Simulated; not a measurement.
# Y3ScO6: results and run times by method

The system is a periodic cell of composition Y3ScO6. A run at the r²SCAN level (80 atoms, 1×1×1 shifted k mesh) needed 6.4 s, on one NVIDIA H100 GPU and 4 threads of an AMD EPYC 7R13 (Zen 3).

Cell: 80 atoms, space group P1, edges of 10.357 Å, angles of 90°, 13.89 Å³ per atom. Single point with forces, populations and analysis of states, run with an electronic-structure code. Settings: plane waves to 500 eV with PAW; a 1×1×1 shifted k mesh; no spin polarisation; symmetry off. r²SCAN took 6.4 s on one NVIDIA H100 GPU and 4 threads of an AMD EPYC 7R13 (Zen 3). Result: gap 5.03 eV, largest force 0.097 eV/Å.

Starting cell: 80 atoms, space group P1, edges of 10.355 Å, angles of 90°, 13.88 Å³ per atom. Relaxation of the atoms and part of the cell, computed with an electronic-structure code. Further output: populations. Settings: plane waves to 420 eV with PAW; a 1×1×1 shifted k mesh; no spin polarisation; symmetry off. PBEsol took 6.9 s on one NVIDIA H100 GPU and 4 threads of an AMD EPYC 7R13 (Zen 3). Result: relaxed volume 13.89 Å³/atom, gap 4.46 eV.

The r²SCAN run was launched with `dft run in.yaml --threads 4 --pin off --max-ram 42750MiB --runs-dir r --events-out ev --progress --plain --backend cuda --devices 0, --max-vram 37GiB`.

Times are wall-clock times, each measured once on a host shared with other jobs, which makes it rough. Other jobs may have used the GPU too. The times of the program are those of a development build of December 2026. Gaps are read on the k mesh, which can miss the band edges. Results belong to these settings; their convergence is not shown here.
